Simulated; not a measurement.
# How long does CCSD(T) take for C4H7BN2Si?

C4H7BN2Si (SMILES Bc1cncnc1[SiH3]) has 15 atoms, and is taken here as neutral and with spin multiplicity 1. A run at the CCSD(T)/def2-SVP level (151 basis functions) took 24 s, on 2 threads of an Intel Xeon 6975P-C (Granite Rapids). Every run below took under a minute.

Neighbour distances include: Si–C 1.91 Å, C–N 1.33 to 1.34 Å, C–C 1.41 to 1.42 Å, B–C 1.54 Å. Single points, run with an electronic-structure code. Each run used 2 threads of an Intel Xeon 6975P-C (Granite Rapids).
- MP2 (def2-TZVPP, 357 functions; 12 frozen orbitals): 15 s; energy −579.37966 hartree, correlation energy −1.22744 hartree
- CCSD(T) (def2-SVP, 151 functions; 12 frozen orbitals): 24 s; energy −578.83512 hartree, correlation energy −1.10726 hartree

No ratio is drawn from the two times, since the runs differ in settings.

Another geometry was used too. Neighbour distances include: Si–C 1.90 Å, C–N 1.32 to 1.33 Å, C–C 1.40 to 1.41 Å, B–C 1.54 Å. Single point, run with an electronic-structure code. Settings: def2-SVP (151 functions); no search from other starts. r²SCAN-D4 took 2.2 s on 2 threads of an Intel Xeon 6975P-C (Granite Rapids). Result: energy −579.93761 hartree, HOMO–LUMO gap 2.59 eV.

The CCSD(T)/def2-SVP run was launched with `dft run input.yaml --threads 2 --pin off --max-ram 5220MiB --events-out events.jsonl --progress --plain --runs-dir runs`.

Times are wall-clock times, each measured once on a host shared with other jobs, which makes it rough. The program was a development build of December 2026, and later builds may differ in speed. Unless noted, its times include a search for a lower state from other starts. The results hold for the settings shown, and need not be converged.
